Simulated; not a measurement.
# CH7MgNSi: results and run times by method

CH7MgNSi (SMILES CN[SiH2][MgH]) has 11 atoms, and is taken here as neutral and with spin multiplicity 1. A run at the r²SCAN-D4/def2-SVP level (99 basis functions) took 2.0 s, on 2 threads of an Arm Neoverse V1.

Neighbour distances include: Mg–Si 2.46 Å, Si–N 1.75 Å, C–N 1.44 Å, Si–H 1.49 to 1.51 Å. Single points, run with an electronic-structure code. Each one ran with 2 threads of an Arm Neoverse V1.

| Method | Basis | Energy (hartree) | Wall time | Notes |
| --- | --- | --- | --- | --- |
| r²SCAN-D4 | def2-SVP (99 functions) | −586.26463 | 2.0 s | no search from other starts |
| HF | STO-3G (35 functions) | −577.90539 | 0.14 s |  |

No cost ratio is given, since the runs differ in settings.

The r²SCAN-D4/def2-SVP run was launched with `dft run input.yaml --threads 2 --pin off --max-ram 4350MiB --events-out events.jsonl --progress --plain --runs-dir runs`.

Times are wall-clock times, each measured once on a shared host, where other jobs can slow it. The program was a development build of December 2026, and later builds may differ in speed. Unless noted, its times include a search for a lower state from other starts. The results hold for the settings shown, and need not be converged.
